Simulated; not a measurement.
# How long does PBE0 take for BSi2H3?

BSi2H3 (SMILES B1[SiH]=[SiH]1) has 6 atoms, and is taken here as neutral and with spin multiplicity 3, which need not be its ground state. A run at the PBE0/def2-TZVPD level (150 basis functions) finished in 36 s, on 1 thread of an Intel Xeon at 2.5 GHz (Skylake/Cascade Lake).

Neighbour distances: Si–Si 2.13 Å, B–Si 1.93 Å, Si–H 1.50 Å, B–H 1.20 Å. Single point, run with an electronic-structure code. Settings: def2-TZVPD (150 functions); unrestricted. PBE0 took 36 s on 1 thread of an Intel Xeon at 2.5 GHz (Skylake/Cascade Lake). Result: energy −605.17481 hartree.

Another geometry was used too. Neighbour distances: Si–Si 2.24 Å, B–Si 1.90 Å, Si–H 1.49 Å, B–H 1.17 Å. Single point, computed with an electronic-structure code. Settings: def2-SVP (65 functions); unrestricted; no search from other starts. r²SCAN-D4 took 20 s on 1 thread of an Intel Xeon at 2.5 GHz (Skylake/Cascade Lake). Result: energy −605.16504 hartree.

A busy host probably lengthened the run of r²SCAN-D4.

The PBE0/def2-TZVPD run was launched with `dft run input.yaml --threads 1 --pin off --max-ram 2610MiB --events-out events.jsonl --progress --plain --runs-dir runs`.

Times are wall-clock times, each measured once on a host shared with other jobs, which makes it rough. The program was a development build of December 2026, and later builds may differ in speed. Unless noted, its times include a search for a lower state from other starts. Results belong to these settings; their convergence is not shown here.
